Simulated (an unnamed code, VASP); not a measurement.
# What r²SCAN cost for LiCu2Si

The system is a crystal of composition LiCu2Si. A relaxation of cell and atoms at the r²SCAN level (4 atoms, 14×14×14 k mesh) needed 76 s in the unnamed code, on 1 thread of an Arm Neoverse V1.

Starting cell: 4 atoms, space group Fm-3m, edges of 4.073 Å, angles of 60°, 11.94 Å³ per atom. Relaxation of cell and atoms, run with the unnamed code. Settings: plane waves to 500 eV with PAW; a 14×14×14 k mesh; no spin polarisation. r²SCAN took 76 s on 1 thread of an Arm Neoverse V1. Result: relaxed volume 11.57 Å³/atom, no gap.

The cell is the same as at the start above. Single point, run with VASP 6.6.1. Settings: plane waves to 750 eV with PAW (Cu, Li_sv, Si); a 6×6×6 k mesh; no spin polarisation; PBE. Result: no gap, pressure 0.3 GPa.

The r²SCAN run was launched with `dft run input.yaml --threads 1 --pin off --max-ram 2560MiB --backend cpu --events-out ev --progress --plain --runs-dir out`.

Each time is the wall time of a single run on a host shared with other jobs, which makes it rough. The times of the unnamed code are those of a development build of December 2026. The results hold for the settings shown, and need not be converged.
